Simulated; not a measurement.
# How long does r²SCAN take for CsPdO3?

The system is a crystal of composition CsPdO3. A run at the r²SCAN level (5 atoms, 8×8×8 k mesh) needed 12 s, on 1 thread of an Arm Neoverse V2. Every run below took under a minute.

Cell: 5 atoms, space group Pm-3m, edges of 4.200 Å, angles of 90°, 14.81 Å³ per atom. Single points with forces and stress, computed with an electronic-structure code. Settings: an 8×8×8 k mesh; no spin polarisation. Each run used 1 thread of an Arm Neoverse V2.
- PBE (plane waves to 420 eV with PAW): 3.6 s; no gap, pressure −3.6 GPa
- r²SCAN (plane waves to 500 eV with PAW): 12 s; no gap, pressure −7.4 GPa

No cost ratio is given, since the runs differ in settings.

The r²SCAN run was launched with `dft run input.yaml --threads 1 --pin off --max-ram 2560MiB --backend cpu --events-out ev --progress --plain --runs-dir out`.

Each time is the wall time of a single run on a host shared with other jobs, which makes it rough. The times of the program are those of a development build of December 2026. The results hold for the settings shown, and need not be converged.
